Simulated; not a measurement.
# C5: results and run times by method

C5 has 5 atoms, and is taken here with a charge of +1 and with spin multiplicity 2. A run at the CCSD(T)/def2-TZVPP level (155 basis functions) finished in 63 s, on 4 threads of an Arm Neoverse V2, building on an earlier run. Every run below took under five minutes.

Neighbour distances: C–C 1.37 to 1.87 Å. Single points, run with an electronic-structure code. Settings: unrestricted; no search from other starts; started from an earlier run. Each run used 4 threads of an Arm Neoverse V2.
- BLYP-D4 (def2-TZVP, 155 functions): 2.0 s; energy −189.72990 hartree
- PBE-D4 (def2-TZVP, 155 functions; also forces): 2.2 s; energy −189.53067 hartree
- r²SCAN-D4 (def2-TZVP, 155 functions): 8.0 s; energy −189.64848 hartree
- PBE0-D4 (def2-TZVP, 155 functions): 4.5 s; energy −189.51717 hartree
- B2PLYP (def2-TZVP, 155 functions; 5 frozen orbitals): 3.8 s; energy −189.58357 hartree
- CCSD(T) (def2-TZVPP, 155 functions; 5 frozen orbitals): 63 s; energy −189.32538 hartree, correlation energy −0.68768 hartree

No ratio to PBE-D4/def2-TZVP is drawn for the higher levels, since the runs differ in settings. ⟨S²⟩ of the unrestricted determinant reaches 2.24, against 0.75 for a pure spin state. The T1 diagnostic reaches 0.093, so coupled cluster is less dependable here than usual.

The CCSD(T)/def2-TZVPP run was launched with `dft run in.yaml --threads 4 --pin off --events-out ev --progress --plain --max-ram 3916MiB`.

Each time is the wall time of a single run on a shared host, where other jobs can slow it. The program was a development build of December 2026, and later builds may differ in speed. The results hold for the settings shown, and need not be converged.
